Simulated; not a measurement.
# How long does B2PLYP take for Hg5H18Se5?

Hg5H18Se5 has 28 atoms, and is taken here with a charge of −1 and with spin multiplicity 2. A run at the B2PLYP/def2-TZVP level (563 basis functions) took 41 s, on one NVIDIA H100 GPU and 2 threads of an AMD EPYC 7R13 (Zen 3), building on an earlier run.

Neighbour distances: Hg–Se 2.52 Å, Hg–H 1.64 to 1.66 Å, Se–H 1.47 to 1.48 Å. No bond of normal length joins its 9 pieces, which come within 3.06 Å. Single points, run with an electronic-structure code. Settings: def2-TZVP (563 functions); unrestricted; no search from other starts; density fitting; core potential. Each run used one NVIDIA H100 GPU and 2 threads of an AMD EPYC 7R13 (Zen 3).

| Method | Energy (hartree) | Wall time | Notes |
| --- | --- | --- | --- |
| PBE-D4 | −12784.31857 | 19 s | started from an earlier run |
| PBE0-D4 | −12784.50759 | 28 s |  |
| B2PLYP | −12782.99865 | 41 s | 45 frozen orbitals; started from an earlier run |

No ratio to PBE-D4 is drawn for PBE0-D4 or B2PLYP, because of different settings or a start from an earlier run. The highest filled level lies above zero in at least one run, where the extra charge is then held only by the finite basis.

The B2PLYP run was launched with `dft run in.yaml --threads 2 --pin off --events-out ev --progress --plain --max-ram 32768MiB --backend cuda --devices 0, --max-vram 18GiB`.

Times are wall-clock times, each measured once on a shared host, where other jobs can slow it. Other jobs may have used the GPU too. The program was a development build of December 2026, and later builds may differ in speed. The results hold for the settings shown, and need not be converged.
